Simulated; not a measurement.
# Timings for C2H3S: PBE, CCSD(T) and more

C2H3S has 6 atoms, and is taken here with a charge of +1 and with spin multiplicity 1. A run at the CCSD(T)/def2-TZVPP level (146 basis functions) finished in 11 s, on 2 threads of an Intel Xeon Platinum 8375C (Ice Lake).

Neighbour distances: C–S 1.77 to 2.24 Å, C–C 1.31 Å, S–H 1.36 Å, C–H 1.08 Å. Single points, computed with an electronic-structure code. Settings: def2-TZVPP (146 functions). Each one ran with 2 threads of an Intel Xeon Platinum 8375C (Ice Lake).

| Method | Energy (hartree) | Correlation energy (hartree) | HOMO–LUMO gap (eV) | Wall time | Notes |
| --- | --- | --- | --- | --- | --- |
| PBE-D4 | −475.49458 | – | – | 1.3 s |  |
| r²SCAN-D4 | −475.68851 | – | – | 2.0 s |  |
| B3LYP-D4 | −475.79217 | – | – | 1.8 s |  |
| PBE0-D4 | −475.53109 | – | 5.75 | 1.6 s |  |
| ωB97M-V | −475.71348 | – | – | 4.8 s |  |
| CCSD(T) | −475.12414 | −0.51411 | – | 11 s | 7 frozen orbitals |

At the same numerical settings on the same kind of machine, r²SCAN-D4 took about 1.5 times as long as PBE-D4, ωB97M-V about 3.7 times and CCSD(T) about 8.4 times.

The CCSD(T) run was launched with `dft run in.yaml --threads 2 --pin off --events-out ev --progress --plain --max-ram 4352MiB`.

Times are wall-clock times, each measured once on a shared host, where other jobs can slow it. The program was a development build of December 2026, and later builds may differ in speed. Unless noted, its times include a search for a lower state from other starts. The results hold for the settings shown, and need not be converged.
